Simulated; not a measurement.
# What PBE and r²SCAN cost for MgCu6OF11

The system is a periodic cell of composition MgCu6OF11. A run at the r²SCAN level (19 atoms, 7×6×4 k mesh) took 11 min, on 2 threads of an Intel Xeon at 2.5 GHz (Skylake/Cascade Lake).

Cell: 19 atoms, space group P1, edges of 4.995, 5.580 and 8.318 Å, angles of 84°, 85.6° and 85.1°, 12.06 Å³ per atom. Single points with forces, stress, populations and field gradients, run with an electronic-structure code. Settings: no spin polarisation. Hardware for each run: 2 threads of an Intel Xeon at 2.5 GHz (Skylake/Cascade Lake).

| Method | Basis | k mesh | Gap (eV) | Pressure (GPa) | Largest force (eV/Å) | Wall time |
| --- | --- | --- | --- | --- | --- | --- |
| PBE | PAW, 420 eV | 6×6×4 | none | 0.7 | 0.185 | 4.5 min |
| r²SCAN | PAW, 500 eV | 7×6×4 | none | −4.7 | 0.230 | 11 min |

No ratio is drawn from the two times, since the runs differ in settings.

The r²SCAN run was launched with `dft run input.yaml --threads 2 --pin off --max-ram 5120MiB --backend cpu --events-out ev --progress --plain --runs-dir out`.

Each time is the wall time of a single run on a shared host, where other jobs can slow it. The times of the program are those of a development build of December 2026. Results belong to these settings; their convergence is not shown here.
